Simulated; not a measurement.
# How long does r²SCAN take for SnAsH3Te?

SnAsH3Te (SMILES [AsH]1[SnH2][Te]1) has 6 atoms, and is taken here as neutral and with spin multiplicity 1. A run at the r²SCAN-D4/def2-SVP level (99 basis functions) took 1.2 s, on 1 thread of an AMD EPYC 9R45 (Zen 5). Every run below took under ten seconds.

Neighbour distances include: Sn–Te 2.69 Å, As–Te 2.63 Å, Sn–As 2.51 Å, Sn–H 1.70 to 1.71 Å. Single points, run with an electronic-structure code. Hardware for each run: 1 thread of an AMD EPYC 9R45 (Zen 5).

| Method | Basis | Energy (hartree) | Wall time | Notes |
| --- | --- | --- | --- | --- |
| r²SCAN-D4 | def2-SVP (99 functions) | −2719.92209 | 1.2 s | no search from other starts; core potential |
| HF | STO-3G (75 functions) | −14721.54120 | 0.80 s |  |

No ratio is drawn from the two times, since the runs differ in settings.

The r²SCAN-D4/def2-SVP run was launched with `dft run input.yaml --threads 1 --pin off --max-ram 2610MiB --events-out events.jsonl --progress --plain --runs-dir runs`.

Each time is the wall time of a single run on a shared host, where other jobs can slow it. The program was a development build of December 2026, and later builds may differ in speed. Unless noted, its times include a search for a lower state from other starts. The results hold for the settings shown, and need not be converged.
